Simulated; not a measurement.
# How long does r²SCAN take for BeTiRh2?

The system is a crystal of composition BeTiRh2. A relaxation of cell and atoms at the r²SCAN level (4 atoms, 14×14×14 k mesh) finished in 38 s, on 1 thread of an Intel Xeon 6975P-C (Granite Rapids).

Starting cell: 4 atoms, space group Fm-3m, edges of 4.184 Å, angles of 60°, 12.95 Å³ per atom. Relaxations of cell and atoms, computed with an electronic-structure code. Settings: a 14×14×14 k mesh; no spin polarisation.

| Method | Basis | Relaxed volume (Å³/atom) | Gap (eV) | Wall time | Hardware |
| --- | --- | --- | --- | --- | --- |
| PBE | PAW, 420 eV | 12.93 | none | 24 s | 1 thread, Arm Neoverse V1 |
| r²SCAN | PAW, 500 eV | 12.71 | none | 38 s | 1 thread, Intel Xeon 6975P-C (Granite Rapids) |

No ratio is drawn from the two times, since the runs differ in hardware and settings.

The r²SCAN run was launched with `dft run input.yaml --threads 1 --pin off --max-ram 2560MiB --backend cpu --events-out ev --progress --plain --runs-dir out`.

Each time is the wall time of a single run on a host shared with other jobs, which makes it rough. The times of the program are those of a development build of December 2026. The results hold for the settings shown, and need not be converged.
